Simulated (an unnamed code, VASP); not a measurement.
# Timings for Mg2BeS3: PBE and r²SCAN

The system is a crystal of composition Mg2BeS3. A relaxation of cell and atoms at the r²SCAN+rVV10 level (6 atoms, 8×8×8 k mesh) needed 61 s in the unnamed code, on 2 threads of an AMD EPYC 9R45 (Zen 5).

Starting cell: 6 atoms, space group Immm, edges of 9.076 Å, angles of 157.2°, 156.4° and 33°, 19.26 Å³ per atom. Relaxation of cell and atoms, run with the unnamed code. Further output: fields on a grid. Settings: plane waves to 500 eV with PAW; an 8×8×8 k mesh; no spin polarisation. r²SCAN+rVV10 took 61 s on 2 threads of an AMD EPYC 9R45 (Zen 5). Result: relaxed volume 20.11 Å³/atom, gap 1.61 eV.

Another cell: 6 atoms, space group Immm, edges of 9.509 Å, angles of 158°, 157.6° and 31.6°, 20.47 Å³ per atom. Single point with forces and stress, computed with VASP 6.6.1. Settings: plane waves to 600 eV with PAW (Be, Mg, S); a 4×4×4 k mesh; no spin polarisation; PBE. Result: gap 1.43 eV, pressure 0.1 GPa, largest force 0.048 eV/Å.

The r²SCAN+rVV10 run was launched with `dft run input.yaml --threads 2 --pin off --max-ram 2211MiB --backend cpu --events-out ev --progress --plain --runs-dir out`.

Times are wall-clock times, each measured once on a host shared with other jobs, which makes it rough. The unnamed code was a development build of December 2026, and later builds may differ in speed. Gaps are read on the k mesh, which can miss the band edges. Results belong to these settings; their convergence is not shown here.
